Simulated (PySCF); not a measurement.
# Timings for PbH6O3: BP86 and B3LYP

PbH6O3 has 10 atoms, and is taken here with a charge of +2 and with spin multiplicity 1. A run at the B3LYP level (98 basis functions) finished in 4.6 s in PySCF, on 2 threads of an Arm Neoverse V1, building on an earlier run.

Neighbour distances: Pb–O 2.46 Å, O–H 0.97 Å. Single points with forces, run with PySCF 2.14.0. Settings: Pb def2-SVP with ECP60, O def2-SVP, H def2-SVP (98 functions); density fitting; started from an earlier run. Hardware for each run: 2 threads of an Arm Neoverse V1.

| Method | Energy (hartree) | HOMO–LUMO gap (eV) | Wall time |
| --- | --- | --- | --- |
| BP86 | −421.55164 | 4.10 | 4.9 s |
| B3LYP | −421.46899 | 6.05 | 4.6 s |

No ratio is drawn from the two times, because of a start from an earlier run.

The B3LYP run was launched with `OMP_NUM_THREADS=2 python run.py`.

Each time is the wall time of a single run on a host shared with other jobs, which makes it rough. Results belong to these settings; their convergence is not shown here.
